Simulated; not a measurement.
# How long does HSE06 take for LaMo16S36?

The system is a supercell of composition LaMo16S36 with a charge of −4 per cell. A run at the HSE06 level (53 atoms, 1×1×1 shifted k mesh) took 12 min, on 8 threads of an AMD EPYC 7R43 (Zen 3).

Cell: 53 atoms, edges of 9.367, 9.367 and 12.083 Å, angles of 90°, 90° and 120°, 17.32 Å³ per atom. Single points with forces, computed with an electronic-structure code. Settings: a 1×1×1 shifted k mesh; spin-polarised; total moment held. Hardware for each run: 8 threads of an AMD EPYC 7R43 (Zen 3).
- LDA (plane waves to 420 eV with PAW (an earlier set)): 26 s; gap 0.07 eV, largest force 0.411 eV/Å, net moment 1.00 μB
- PBEsol (plane waves to 420 eV with PAW (an earlier set)): 28 s; gap 0.10 eV, largest force 0.231 eV/Å, net moment 1.00 μB
- r²SCAN (plane waves to 500 eV with PAW (an earlier set)): 62 s; gap 0.22 eV, largest force 0.279 eV/Å, net moment 1.00 μB
- HSE06 (plane waves to 420 eV with PAW (an earlier set)): 12 min; largest force 0.629 eV/Å

No ratio to LDA is drawn for r²SCAN or HSE06, because of different settings or searches for a lower state. At one k point in this cell, the results of HSE06 may be off.

The HSE06 run was launched with `dft run input.yaml --threads 8 --pin off --max-ram 18841MiB --backend cpu --events-out ev --progress --plain --runs-dir out`.

Each time is the wall time of a single run on a shared host, where other jobs can slow it. The program was a development build of December 2026, and later builds may differ in speed. With spin, its times can include a search for a lower state. Gaps lie between the cell's highest filled and lowest empty level on the k mesh. The 1×1×1 mesh is coarse, and a denser one would cost more. Some runs may not have reached the lowest state. Results belong to these settings; their convergence is not shown here.
